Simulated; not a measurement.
How long does full CI take for GaH3?

GaH3 has 4 atoms, and is taken here as neutral and with spin multiplicity 3, which need not be its ground state. A run at the full CI/aug-cc-pVDZ level (63 basis functions) took 30 s, on one NVIDIA H100 GPU and 2 threads of an AMD EPYC 7R13 (Zen 3).

Neighbour distances: Ga–H 1.58 Å. No bond of normal length joins GaH, H and H, which come within 0.81 Å. The geometry need not be a minimum. Single points, run with an electronic-structure code.

Method         Basis                       Energy (hartree)  Correlation energy (hartree)  Wall time  Hardware                                               Notes
PBE            cc-pVTZ (85 functions)      −1926.25703       –                             1.4 s      1 thread, Intel Xeon Platinum 8488C (Sapphire Rapids)  unrestricted
r²SCAN         cc-pVTZ (85 functions)      −1926.54713       –                             2.3 s      1 thread, Intel Xeon Platinum 8488C (Sapphire Rapids)  unrestricted
HF             cc-pVTZ (85 functions)      −1924.91483       –                             1.6 s      1 thread, Intel Xeon Platinum 8488C (Sapphire Rapids)  unrestricted
B3LYP          cc-pVTZ (85 functions)      −1926.61358       –                             1.3 s      1 thread, Intel Xeon Platinum 8488C (Sapphire Rapids)  unrestricted
PBE0           cc-pVTZ (85 functions)      −1926.30024       –                             1.2 s      1 thread, Intel Xeon Platinum 8488C (Sapphire Rapids)  unrestricted
ωB97M-V        cc-pVTZ (85 functions)      −1926.43352       –                             4.8 s      1 thread, Intel Xeon Platinum 8488C (Sapphire Rapids)  unrestricted
B2PLYP         cc-pVTZ (85 functions)      −1926.13467       –                             2.0 s      1 thread, Intel Xeon Platinum 8488C (Sapphire Rapids)  14 frozen orbitals; unrestricted
MP2            cc-pVDZ (42 functions)      −1924.93318       −0.09315                      0.54 s     1 thread, Intel Xeon 6975P-C (Granite Rapids)          no frozen orbitals; unrestricted; also forces
RPA@PBE        cc-pVTZ (85 functions)      −1925.09110       −0.20439                      1.4 s      1 thread, Intel Xeon Platinum 8488C (Sapphire Rapids)  14 frozen orbitals; unrestricted
MRCISD+Q(4,5)  cc-pVDZ (42 functions)      −1924.93088       –                             2.1 s      1 thread, Intel Xeon Platinum 8488C (Sapphire Rapids)  frozen core; restricted open-shell
CCSD(T)        cc-pVTZ (85 functions)      −1925.01851       −0.10365                      3.2 s      1 thread, Intel Xeon Platinum 8488C (Sapphire Rapids)  14 frozen orbitals; unrestricted
CCSDT          def2-mTZVP (45 functions)   −1924.94038       −0.07517                      1.6 s      1 thread, Intel Xeon Platinum 8488C (Sapphire Rapids)  14 frozen orbitals; unrestricted; density fitting
CCSDT(Q)       cc-pVTZ (85 functions)      −1925.01916       −0.10430                      41 s       1 thread, Intel Xeon Platinum 8488C (Sapphire Rapids)  14 frozen orbitals; unrestricted
CCSDTQ         aug-cc-pVDZ (63 functions)  −1924.93671       −0.09530                      13 s       1 × NVIDIA H100 + 5 threads, AMD EPYC 7R13 (Zen 3)     14 frozen orbitals; unrestricted
full CI        aug-cc-pVDZ (63 functions)  −1924.93618       –                             30 s       1 × NVIDIA H100 + 2 threads, AMD EPYC 7R13 (Zen 3)     14 frozen orbitals; restricted open-shell

No ratio to PBE/cc-pVTZ is drawn for the higher levels, because of different hardware or settings or searches for a lower state. CCSDT(Q)/cc-pVTZ lies 0.65 millihartree below CCSD(T)/cc-pVTZ.

Another geometry was used too. Neighbour distances: Ga–H 1.58 Å. No bond of normal length joins GaH, H and H, which come within 1.96 Å. The geometry need not be a minimum. Single points, run with an electronic-structure code. Settings: aug-cc-pVDZ (63 functions).

Method         Energy (hartree)  Wall time  Hardware                                            Notes
PBE            −1926.13462       1.4 s      1 thread, AMD EPYC 7R13 (Zen 3)                     unrestricted
MRCISD+Q(4,4)  −1924.88603       2.5 s      1 × NVIDIA H100 + 5 threads, AMD EPYC 7R13 (Zen 3)  frozen core; restricted open-shell

No ratio is drawn from the two times, since the runs differ in hardware and settings.

The full CI/aug-cc-pVDZ run was launched with:
    dft run in.yaml --threads 2 --pin off --events-out ev --progress --plain --max-ram 49920MiB --backend cuda --devices 0, --max-vram 37GiB

Times are wall-clock times, each measured once on a shared host, where other jobs can slow it. Other jobs may have used the GPU too. The times of the program are those of a development build of December 2026. Unless noted, its times include a search for a lower state from other starts. The results hold for the settings shown, and need not be converged.
